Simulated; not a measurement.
# How long does r²SCAN take for CH3FGe?

CH3FGe (SMILES F[CH2][GeH]) has 6 atoms, and is taken here as neutral and with spin multiplicity 1. A run at the r²SCAN-D4/def2-SVP level (75 basis functions) finished in 1.6 s, on 2 threads of an Intel Xeon at 2.5 GHz (Skylake/Cascade Lake).

Neighbour distances: Ge–C 2.05 Å, C–F 1.41 Å, Ge–H 1.62 Å, C–H 1.09 Å. Single points, run with an electronic-structure code. Each one ran with 2 threads of an Intel Xeon at 2.5 GHz (Skylake/Cascade Lake).

| Method | Basis | Energy (hartree) | Wall time | Notes |
| --- | --- | --- | --- | --- |
| r²SCAN-D4 | def2-SVP (75 functions) | −2216.24012 | 1.6 s | no search from other starts |
| HF | STO-3G (31 functions) | −2188.84862 | 0.56 s |  |

No cost ratio is given, since the runs differ in settings.

The r²SCAN-D4/def2-SVP run was launched with `dft run input.yaml --threads 2 --pin off --max-ram 4350MiB --events-out events.jsonl --progress --plain --runs-dir runs`.

Each time is the wall time of a single run on a host shared with other jobs, which makes it rough. The times of the program are those of a development build of December 2026. Unless noted, its times include a search for a lower state from other starts. Results belong to these settings; their convergence is not shown here.
